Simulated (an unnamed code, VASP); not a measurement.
# K7Ta8GaO24 at 2 levels of theory: results, times and hardware

The system is a supercell of composition K7Ta8GaO24. A run at the HSE06 level (40 atoms, 1×1×1 shifted k mesh) took 75 s in the unnamed code, on 7 threads of an Arm Neoverse V2.

Cell: 40 atoms, edges of 7.971 Å, angles of 90°, 12.66 Å³ per atom. Single point with forces, populations and analysis of states, computed with the unnamed code. Settings: plane waves to 420 eV with PAW; a 1×1×1 shifted k mesh; no spin polarisation; symmetry off. HSE06 took 75 s on 7 threads of an Arm Neoverse V2. Result: gap 3.51 eV, largest force 0.038 eV/Å.

The cell is the same as above. Single point with forces and stress, run with VASP 6.6.1. Settings: plane waves to 520 eV with PAW (Ga_d, K_sv, O, Ta_pv); a 1×1×1 shifted k mesh; no spin polarisation; symmetry off; PBEsol. Result: gap 2.48 eV, pressure 0.6 GPa, largest force 0.041 eV/Å.

The HSE06 run was launched with `dft run in.yaml --threads 7 --pin off --max-ram 13300MiB --runs-dir r --events-out ev --progress --plain`.

Times are wall-clock times, each measured once on a shared host, where other jobs can slow it. The unnamed code was a development build of December 2026, and later builds may differ in speed. Gaps lie between the cell's highest filled and lowest empty level on the k mesh. The 1×1×1 mesh is coarse, and a denser one would cost more. The results hold for the settings shown, and need not be converged.
